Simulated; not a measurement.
# The cost of calculations on CFGeO2

CFGeO2 (SMILES [F][Ge]1[O][C][O]1) has 5 atoms, and is taken here as neutral and with spin multiplicity 2. A run at the r²SCAN-D4/def2-SVP level (88 basis functions) needed 3.3 s, on 1 thread of an Intel Xeon Platinum 8488C (Sapphire Rapids).

Neighbour distances: Ge–F 1.79 Å, Ge–O 2.19 Å, C–O 1.23 Å. Single points, computed with an electronic-structure code. Settings: unrestricted. Each run used 1 thread of an Intel Xeon Platinum 8488C (Sapphire Rapids).

| Method | Basis | Energy (hartree) | Wall time | Notes |
| --- | --- | --- | --- | --- |
| r²SCAN-D4 | def2-SVP (88 functions) | −2364.78874 | 3.3 s | no search from other starts |
| HF | STO-3G (38 functions) | −2334.81528 | 0.61 s |  |

No ratio is drawn from the two times, since the runs differ in settings.

The r²SCAN-D4/def2-SVP run was launched with `dft run input.yaml --threads 1 --pin off --max-ram 2610MiB --events-out events.jsonl --progress --plain --runs-dir runs`.

Times are wall-clock times, each measured once on a shared host, where other jobs can slow it. The program was a development build of December 2026, and later builds may differ in speed. Unless noted, its times include a search for a lower state from other starts. The results hold for the settings shown, and need not be converged.
